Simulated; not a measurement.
# C5H5BrN2: results and run times by method

C5H5BrN2 (SMILES C=Cn1nccc1Br) has 13 atoms, and is taken here as neutral and with spin multiplicity 1. A run at the r²SCAN-D4/def2-SVP level (155 basis functions) needed 2.9 s, on 4 threads of an Arm Neoverse V1. Every run below took under ten seconds.

Neighbour distances include: C–Br 1.87 Å, N–N 1.33 Å, C–N 1.32 to 1.39 Å, C–C 1.32 to 1.40 Å. Single points, run with an electronic-structure code. Each run used 4 threads of an Arm Neoverse V1.

| Method | Basis | Energy (hartree) | Wall time | Notes |
| --- | --- | --- | --- | --- |
| r²SCAN-D4 | def2-SVP (155 functions) | −2876.43736 | 2.9 s | no search from other starts |
| HF | STO-3G (58 functions) | −2842.00773 | 0.32 s |  |

No cost ratio is given, since the runs differ in settings.

The r²SCAN-D4/def2-SVP run was launched with `dft run input.yaml --threads 4 --pin off --max-ram 7830MiB --events-out events.jsonl --progress --plain --runs-dir runs`.

Times are wall-clock times, each measured once on a host shared with other jobs, which makes it rough. The program was a development build of December 2026, and later builds may differ in speed. Unless noted, its times include a search for a lower state from other starts. Results belong to these settings; their convergence is not shown here.
